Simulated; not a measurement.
# LiAg2Al: results and run times by method

The system is a crystal of composition LiAg2Al. A relaxation of cell and atoms at the r²SCAN level (4 atoms, 12×12×12 k mesh) needed 40 s, on 1 thread of an Arm Neoverse V2. Every run below took under a minute.

Starting cell: 4 atoms, space group Fm-3m, edges of 4.440 Å, angles of 60°, 15.47 Å³ per atom. Relaxations of cell and atoms, run with an electronic-structure code. Settings: a 12×12×12 k mesh; no spin polarisation.
- PBE (plane waves to 420 eV with PAW): 26 s on 1 thread of an Arm Neoverse V1; relaxed volume 15.94 Å³/atom, no gap
- r²SCAN (plane waves to 500 eV with PAW): 40 s on 1 thread of an Arm Neoverse V2; relaxed volume 15.52 Å³/atom, no gap

No cost ratio is given, since the runs differ in hardware and settings.

The r²SCAN run was launched with `dft run input.yaml --threads 1 --pin off --max-ram 2560MiB --backend cpu --events-out ev --progress --plain --runs-dir out`.

Times are wall-clock times, each measured once on a shared host, where other jobs can slow it. The times of the program are those of a development build of December 2026. Results belong to these settings; their convergence is not shown here.
